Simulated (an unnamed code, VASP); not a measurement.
# AlBP2: results and run times by method

The system is a crystal of composition AlBP2. A run at the G₀W₀@PBE level (4 atoms, 4×4×4 k mesh) needed 3.6 min in the unnamed code, on 2 threads of an Intel Xeon 6975P-C (Granite Rapids).

Cell: 4 atoms, space group R3m, edges of 6.290 Å, angles of 32.6°, 16.05 Å³ per atom. Single points, computed with the unnamed code. Settings: no spin polarisation.

| Method | Basis | k mesh | Gap (eV) | Pressure (GPa) | Largest force (eV/Å) | Correlation energy (eV/atom) | Wall time | Hardware | Notes |
| --- | --- | --- | --- | --- | --- | --- | --- | --- | --- |
| PBE | PAW, 420 eV | 6×6×6 | 0.75 | 1.2 | 0.156 | – | 1.1 s | 4 threads, Arm Neoverse V1 | also forces and stress |
| r²SCAN | PAW, 500 eV | 8×8×8 | 0.92 | 0.0 | 0.001 | – | 6.9 s | 2 threads, Arm Neoverse V2 | also forces and stress |
| HSE06 | PAW, 420 eV | 4×4×4 | 1.43 | −0.4 | 0.161 | – | 11 s | 4 threads, Arm Neoverse V1 | also forces, stress and fields on a grid |
| HSE06 | PAW, 420 eV | 6×6×6 | 1.42 | −0.8 | 0.122 | – | 68 s | 4 threads, Arm Neoverse V2 | also forces, stress and bands on a path |
| PBE0 | PAW, 420 eV | 6×6×6 | 2.10 | −0.9 | 0.118 | – | 3.0 min | 2 threads, Arm Neoverse V1 | also forces, stress and bands on a path |
| RPA@PBE | norm-conserving potentials, 1116 eV | 4×4×4 | – | – | – | −6.453 | 8.7 min | 1 × NVIDIA H100 + 2 threads, AMD EPYC 7R13 (Zen 3) | response to 262 eV, extrapolated |
| G₀W₀@HSE06 | PAW, 420 eV | 4×4×4 | 1.69 | – | – | – | 2.0 min | 2 threads, Intel Xeon 6975P-C (Granite Rapids) | 241 empty bands; screening to 140 eV; contour deformation |
| G₀W₀@LDA | PAW, 420 eV | 4×4×4 | 1.35 | – | – | – | 62 s | 2 threads, Intel Xeon 6975P-C (Granite Rapids) | 241 empty bands; screening to 140 eV; contour deformation |
| G₀W₀@PBE | PAW, 420 eV | 4×4×4 | 1.45 | – | – | – | 3.6 min | 2 threads, Intel Xeon 6975P-C (Granite Rapids) | 443 empty bands; screening to 210 eV; contour deformation |

No ratio to PBE is drawn for the higher levels, since the runs differ in hardware or settings. From PBE to HSE06 (6×6×6 mesh) the gap goes from 0.75 to 1.42 eV. The 1.69 eV of G₀W₀@HSE06 is a quasiparticle gap; its starting point has 1.43 eV.

The cell is the same as above. Single points, computed with VASP 6.6.1. Settings: a 6×6×6 k mesh; no spin polarisation.

| Method | Basis | Gap (eV) | Pressure (GPa) | Largest force (eV/Å) | Notes |
| --- | --- | --- | --- | --- | --- |
| PBE | PAW (Al, B, P), 500 eV | 0.75 | 1.1 | 0.154 | also forces and stress |
| r²SCAN | PAW (Al, B, P), 550 eV | 1.03 | −0.3 | 0.027 | also forces and stress |
| HSE06 | PAW (Al, B, P), 420 eV | 1.42 | −1.1 | 0.115 | also forces, stress and fields on a grid |
| G₀W₀@PBE | PAW (Al_GW, B_GW, P_GW), 500 eV | 1.25 | – | – | 112 bands; screening to 80 eV; PRECFOCK = Fast |

The 1.25 eV of G₀W₀@PBE is a quasiparticle gap; its starting point has 0.75 eV.

Starting cell: 8 atoms, space group R3m, edges of 12.077 Å, angles of 16.9°, 16.14 Å³ per atom. Relaxation of cell and atoms, computed with the unnamed code. Settings: plane waves to 500 eV with PAW; an 8×8×8 k mesh; no spin polarisation. r²SCAN took 36 s on 4 threads of an Arm Neoverse V2. Result: relaxed volume 15.98 Å³/atom, gap 0.93 eV.

The G₀W₀@PBE (unnamed code) run was launched with `dft run input.yaml --threads 2 --pin off --max-ram 3686MiB --backend cpu --events-out ev --progress --plain --runs-dir out`.

Times are wall-clock times, each measured once on a host shared with other jobs, which makes it rough. Other jobs may have used the GPU too. The unnamed code was a development build of December 2026, and later builds may differ in speed. Gaps are read on the k mesh, which can miss the band edges. The results hold for the settings shown, and need not be converged.
